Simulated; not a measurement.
Tl2F: results and run times by method

Tl2F has 3 atoms, and is taken here with a charge of +1 and with spin multiplicity 5, which need not be its ground state. A run at the CCSD(T)/def2-TZVPP level (131 basis functions) took 91 s, on 2 threads of an Arm Neoverse N1, building on an earlier run. Every run below took under five minutes.

Neighbour distances: Tl–Tl 3.05 Å, Tl–F 2.30 Å. Single points, run with an electronic-structure code. Settings: unrestricted; no search from other starts; core potential; started from an earlier run. Each run used 2 threads of an Arm Neoverse N1.

Method      Basis                       Energy (hartree)  Correlation energy (hartree)  Wall time  Notes
PBE-D4      def2-TZVP (131 functions)   −444.42049        –                             4.8 s
r²SCAN-D4   def2-TZVP (131 functions)   −444.56413        –                             11 s
BHLYP-D4    def2-TZVP (131 functions)   −444.15218        –                             16 s
PBE0-D4     def2-TZVP (131 functions)   −444.34080        –                             7.0 s
r²SCANh-D4  def2-TZVP (131 functions)   −444.50831        –                             13 s
PBE-QIDH    def2-TZVP (131 functions)   −443.86293        –                             13 s       9 frozen orbitals
MP2         def2-TZVP (131 functions)   −442.96248        −0.87018                      12 s       9 frozen orbitals
RPA@PBE     def2-TZVP (131 functions)   −443.24614        −1.22681                      10 s       9 frozen orbitals
CCSD(T)     def2-TZVPP (131 functions)  −442.96378        −0.87148                      91 s       9 frozen orbitals

No ratio to PBE-D4/def2-TZVP is drawn for the higher levels, because of different settings or a start from an earlier run.

The CCSD(T)/def2-TZVPP run was launched with:
    dft run in.yaml --threads 2 --pin off --events-out ev --progress --plain --max-ram 4352MiB

Times are wall-clock times, each measured once on a shared host, where other jobs can slow it. The program was a development build of December 2026, and later builds may differ in speed. The results hold for the settings shown, and need not be converged.
